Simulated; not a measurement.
# AlBSiH5F: results and run times by method

AlBSiH5F has 9 atoms, and is taken here as neutral and with spin multiplicity 1. A run at the r²SCAN-D4/def2-SVP level (89 basis functions) took 1.1 s, on 1 thread of an Intel Xeon 6975P-C (Granite Rapids). Every run below took under ten seconds.

Neighbour distances include: Al–Si 2.55 Å, Al–F 1.67 Å, B–Si 1.94 Å, Al–H 1.56 to 1.57 Å. Single points, computed with an electronic-structure code. Each one ran with 1 thread of an Intel Xeon 6975P-C (Granite Rapids).

| Method | Basis | Energy (hartree) | HOMO–LUMO gap (eV) | Wall time | Notes |
| --- | --- | --- | --- | --- | --- |
| r²SCAN-D4 | def2-SVP (89 functions) | −659.17652 | 2.22 | 1.1 s | no search from other starts |
| HF | STO-3G (33 functions) | −649.83740 | – | 0.12 s |  |

No ratio is drawn from the two times, since the runs differ in settings.

The r²SCAN-D4/def2-SVP run was launched with `dft run input.yaml --threads 1 --pin off --max-ram 2610MiB --events-out events.jsonl --progress --plain --runs-dir runs`.

Times are wall-clock times, each measured once on a host shared with other jobs, which makes it rough. The program was a development build of December 2026, and later builds may differ in speed. Unless noted, its times include a search for a lower state from other starts. The results hold for the settings shown, and need not be converged.
